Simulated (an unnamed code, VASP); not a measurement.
# The cost of calculations on NiSi

The system is a crystal of composition NiSi.

Starting cell: 4 atoms, space group Pmmn, edges of 3.027, 3.273 and 4.698 Å, angles of 90°, 11.64 Å³ per atom. Relaxations of cell and atoms, computed with the unnamed code. Settings: a 14×12×10 k mesh; no spin polarisation. Each run used 1 thread of an Arm Neoverse V1.

| Method | Basis | Relaxed volume (Å³/atom) | Gap (eV) | Wall time |
| --- | --- | --- | --- | --- |
| PBE | PAW, 420 eV | 11.72 | none | 2.0 min |
| PBEsol | PAW, 420 eV | 11.31 | none | 2.7 min |
| r²SCAN | PAW, 500 eV | 11.33 | none | 6.2 min |

No ratio to PBE is drawn for r²SCAN, since the runs differ in settings.

Another cell: 4 atoms, space group Pmmn, edges of 3.282, 3.034 and 4.710 Å, angles of 90°, 11.72 Å³ per atom. Single point with forces, stress and populations, computed with VASP 6.6.1. Settings: plane waves to 520 eV with PAW (Ni, Si); a 3×4×2 k mesh; spin-polarised; PBE0. Result: no gap, pressure −7.2 GPa, largest force 0.174 eV/Å, net moment 0.33 μB.

PBE0 includes a first step with PBE.

Each step of the PBE0 run was launched with `mpirun -np 1 vasp_std > vasp.out`.

Times are wall-clock times, each measured once on a host shared with other jobs, which makes it rough. The times of the unnamed code are those of a development build of December 2026. The 3×4×2 mesh is coarse, and a denser one would cost more. The results hold for the settings shown, and need not be converged.
